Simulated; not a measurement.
# The cost of calculations on C5H6O2

C5H6O2 (SMILES C=CC1COC1=O) has 13 atoms, and is taken here as neutral and with spin multiplicity 1. A run at the CCSD(T)/def2-SVP level (128 basis functions) finished in 27 s, on 2 threads of an Intel Xeon at 2.7 GHz. Every run below took under a minute.

Neighbour distances: C–O 1.19 to 1.46 Å, C–C 1.34 to 1.55 Å, C–H 1.09 to 1.10 Å. Single points, run with an electronic-structure code. Hardware for each run: 2 threads of an Intel Xeon at 2.7 GHz.
- MP2 (def2-TZVPP, 301 functions; 7 frozen orbitals): 12 s; energy −343.91551 hartree, correlation energy −1.26150 hartree
- CCSD(T) (def2-SVP, 128 functions; 7 frozen orbitals): 27 s; energy −343.36180 hartree, correlation energy −1.10634 hartree

No cost ratio is given, since the runs differ in settings.

Another geometry was used too. Neighbour distances: C–O 1.19 to 1.44 Å, C–C 1.32 to 1.54 Å, C–H 1.08 to 1.09 Å. Single point, computed with an electronic-structure code. Settings: def2-SVP (128 functions); no search from other starts. r²SCAN-D4 took 2.9 s on 2 threads of an Intel Xeon at 2.7 GHz. Result: energy −344.09785 hartree.

The CCSD(T)/def2-SVP run was launched with `dft run input.yaml --threads 2 --pin off --max-ram 4350MiB --events-out events.jsonl --progress --plain --runs-dir runs`.

Times are wall-clock times, each measured once on a shared host, where other jobs can slow it. The times of the program are those of a development build of December 2026. Unless noted, its times include a search for a lower state from other starts. Results belong to these settings; their convergence is not shown here.
